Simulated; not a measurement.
# The cost of calculations on Si3H5F

Si3H5F (SMILES F[SiH]([SiH])[SiH3]) has 9 atoms, and is taken here as neutral and with spin multiplicity 1. A run at the r²SCAN-D4/def2-SVP level (93 basis functions) finished in 4.5 s, on 1 thread of an Intel Xeon at 2.5 GHz (Skylake/Cascade Lake).

Neighbour distances: Si–Si 2.30 to 2.33 Å, Si–F 1.65 Å, Si–H 1.47 to 1.50 Å. Single points, run with an electronic-structure code. Each run used 1 thread of an Intel Xeon at 2.5 GHz (Skylake/Cascade Lake).

| Method | Basis | Energy (hartree) | Wall time | Notes |
| --- | --- | --- | --- | --- |
| r²SCAN-D4 | def2-SVP (93 functions) | −970.80534 | 4.5 s | no search from other starts |
| HF | STO-3G (37 functions) | −957.69994 | 0.68 s |  |

No cost ratio is given, since the runs differ in settings.

The r²SCAN-D4/def2-SVP run was launched with `dft run input.yaml --threads 1 --pin off --max-ram 2610MiB --events-out events.jsonl --progress --plain --runs-dir runs`.

Times are wall-clock times, each measured once on a shared host, where other jobs can slow it. The times of the program are those of a development build of December 2026. Unless noted, its times include a search for a lower state from other starts. The results hold for the settings shown, and need not be converged.
